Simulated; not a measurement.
# Timings for Ca4Te4: PBE, PBE0 and more

Ca4Te4 has 8 atoms, and is taken here as neutral and with spin multiplicity 3, which need not be its ground state. A run at the PBE0-D4/def2-SVP level (200 basis functions) finished in 2.4 min, on 4 threads of an Arm Neoverse V1.

Neighbour distances: Ca–Te 3.01 Å, Ca–Ca 3.78 Å. Single points, run with an electronic-structure code. Settings: def2-SVP (200 functions); unrestricted; no search from other starts; core potential. Hardware for each run: 4 threads of an Arm Neoverse V1.

| Method | Energy (hartree) | Wall time | Notes |
| --- | --- | --- | --- |
| PBE-D4 | −3781.65148 | 66 s | started from an earlier run |
| r²SCAN-D4 | −3782.84807 | 2.9 min | started from an earlier run |
| PBE0-D4 | −3781.90476 | 2.4 min |  |

No ratio to PBE-D4 is drawn for r²SCAN-D4 or PBE0-D4, because of different settings or a start from an earlier run.

The PBE0-D4 run was launched with `dft run in.yaml --threads 4 --pin off --events-out ev --progress --plain --max-ram 4787MiB`.

Times are wall-clock times, each measured once on a host shared with other jobs, which makes it rough. The program was a development build of December 2026, and later builds may differ in speed. Results belong to these settings; their convergence is not shown here.
